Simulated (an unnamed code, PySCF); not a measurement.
# C2H12NPSi2 at 6 levels of theory: results, times and hardware

C2H12NPSi2 (SMILES CN[SiH2]P[SiH2]C) has 18 atoms, and is taken here as neutral and with spin multiplicity 1. A run at the CCSD(T)/def2-SVP level (156 basis functions) needed 29 s in the unnamed code, on 4 threads of an Arm Neoverse V2.

Neighbour distances include: Si–P 2.23 to 2.24 Å, Si–N 1.72 Å, Si–C 1.90 Å, C–N 1.44 Å. NMR calculations, run with PySCF 2.14.0 (with in-house routines). Settings: density fitting. Each run used 1 thread of an Arm Neoverse V2.
- BLYP (pcSseg-1, 183 functions): mean C shielding 162.9 ppm, mean H shielding 29.36 ppm, HOMO–LUMO gap 4.82 eV
- BP86 (MINI, 54 functions): mean C shielding 198.4 ppm, mean H shielding 29.49 ppm, HOMO–LUMO gap 4.72 eV
- PBE0 (pcSseg-1, 183 functions; also field gradients): mean C shielding 172.9 ppm, mean H shielding 29.33 ppm, HOMO–LUMO gap 6.98 eV

No ratio to BLYP/pcSseg-1 is drawn for PBE0/pcSseg-1, since the runs differ in settings.

Another geometry was used too. Neighbour distances include: Si–P 2.26 to 2.29 Å, Si–N 1.73 Å, Si–C 1.88 Å, C–N 1.45 Å. Single points, computed with the unnamed code. Each one ran with 4 threads of an Arm Neoverse V2.
- MP2 (def2-TZVPP, 387 functions; 18 frozen orbitals): 11 s; energy −1056.88038 hartree, correlation energy −0.97921 hartree
- CCSD(T) (def2-SVP, 156 functions; 18 frozen orbitals): 29 s; energy −1056.32378 hartree, correlation energy −0.90152 hartree

No cost ratio is given, since the runs differ in settings.

Another geometry was used too. Neighbour distances include: Si–P 2.23 to 2.25 Å, Si–N 1.72 Å, Si–C 1.90 Å, C–N 1.44 Å. Single point, computed with the unnamed code. Settings: def2-SVP (156 functions); no search from other starts. r²SCAN-D4 took 2.3 s on 4 threads of an Arm Neoverse V2. Result: energy −1058.00476 hartree.

The CCSD(T)/def2-SVP run was launched with `dft run input.yaml --threads 4 --pin off --max-ram 7830MiB --events-out events.jsonl --progress --plain --runs-dir runs`.

Each time is the wall time of a single run on a shared host, where other jobs can slow it. The unnamed code was a development build of December 2026, and later builds may differ in speed. Unless noted, its times include a search for a lower state from other starts. Results belong to these settings; their convergence is not shown here.
